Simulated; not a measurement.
# How long does CCSD(T) take for Pb3S2?

Pb3S2 has 5 atoms, and is taken here as neutral and with spin multiplicity 1. A run at the CCSD(T)/def2-SVP level (114 basis functions) needed 12 s, on 4 threads of an Arm Neoverse V2, building on an earlier run. Every run below took under a minute.

Neighbour distances: Pb–Pb 3.13 Å, Pb–S 2.68 to 2.85 Å. Single points, run with an electronic-structure code. Settings: core potential. Each one ran with 4 threads of an Arm Neoverse V2.

| Method | Basis | Energy (hartree) | Correlation energy (hartree) | HOMO–LUMO gap (eV) | Dipole (D) | Wall time | Notes |
| --- | --- | --- | --- | --- | --- | --- | --- |
| PBE-D4 | def2-SVP (114 functions) | −1374.73860 | – | – | 0.61 | 1.4 s | density fitting; also forces |
| r²SCAN-D4 | def2-TZVP (224 functions) | −1375.47566 | – | 1.86 | – | 8.5 s | no search from other starts; started from an earlier run |
| HF | def2-TZVP (224 functions) | −1370.76298 | – | 6.32 | – | 4.2 s | no search from other starts; started from an earlier run |
| CAM-B3LYP-D4 | def2-TZVP (224 functions) | −1375.16057 | – | 4.53 | – | 6.5 s | no search from other starts; started from an earlier run |
| PBE0-D4 | def2-TZVP (224 functions) | −1374.98518 | – | 2.87 | – | 6.5 s | no search from other starts; started from an earlier run |
| ωB97X-V | def2-TZVP (224 functions) | −1375.01358 | – | 6.04 | – | 14 s | no search from other starts; started from an earlier run |
| MP2 | def2-TZVP (224 functions) | −1372.33443 | −1.57144 | – | – | 7.5 s | 22 frozen orbitals; no search from other starts; started from an earlier run |
| CCSD(T) | def2-SVP (114 functions) | −1371.08552 | −0.60802 | – | – | 12 s | 22 frozen orbitals; no search from other starts; started from an earlier run |

No ratio to PBE-D4/def2-SVP is drawn for the higher levels, since the runs differ in settings.

The CCSD(T)/def2-SVP run was launched with `dft run in.yaml --threads 4 --pin off --events-out ev --progress --plain --max-ram 4787MiB`.

Times are wall-clock times, each measured once on a host shared with other jobs, which makes it rough. The times of the program are those of a development build of December 2026. Unless noted, its times include a search for a lower state from other starts. The results hold for the settings shown, and need not be converged.
